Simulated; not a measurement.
# CH2Ge2O at 4 levels of theory: results, times and hardware

CH2Ge2O (SMILES [CH2]1[Ge]2=[Ge]1[O]2) has 6 atoms, and is taken here as neutral and with spin multiplicity 1. A run at the CCSD(T)/def2-SVP level (102 basis functions) finished in 38 s, on 1 thread of an AMD EPYC (Zen 3). Every run below took under a minute.

Neighbour distances: Ge–Ge 2.82 Å, Ge–O 1.84 Å, Ge–C 2.03 Å, C–H 1.10 to 1.11 Å. Single points, computed with an electronic-structure code. Each one ran with 1 thread of an AMD EPYC (Zen 3).
- PBE0 (def2-TZVPD, 203 functions; also forces): 30 s; energy −4267.94510 hartree, HOMO–LUMO gap 3.78 eV, dipole 1.83 D
- MP2 (def2-TZVPP, 186 functions; 20 frozen orbitals): 22 s; energy −4265.54236 hartree, correlation energy −0.86692 hartree
- CCSD(T) (def2-SVP, 102 functions; 20 frozen orbitals): 38 s; energy −4264.77987 hartree, correlation energy −0.77710 hartree

No ratio to PBE0/def2-TZVPD is drawn for MP2/def2-TZVPP or CCSD(T)/def2-SVP, since the runs differ in settings.

Another geometry was used too. Neighbour distances: Ge–Ge 2.82 Å, Ge–O 1.82 Å, Ge–C 2.06 Å, C–H 1.09 Å. Single point, run with an electronic-structure code. Settings: def2-SVP (102 functions); no search from other starts. r²SCAN-D4 took 6.3 s on 1 thread of an AMD EPYC (Zen 3). Result: energy −4267.85980 hartree, HOMO–LUMO gap 2.07 eV.

The CCSD(T)/def2-SVP run was launched with `dft run input.yaml --threads 1 --pin off --max-ram 2610MiB --events-out events.jsonl --progress --plain --runs-dir runs`.

Each time is the wall time of a single run on a host shared with other jobs, which makes it rough. The program was a development build of December 2026, and later builds may differ in speed. Unless noted, its times include a search for a lower state from other starts. The results hold for the settings shown, and need not be converged.
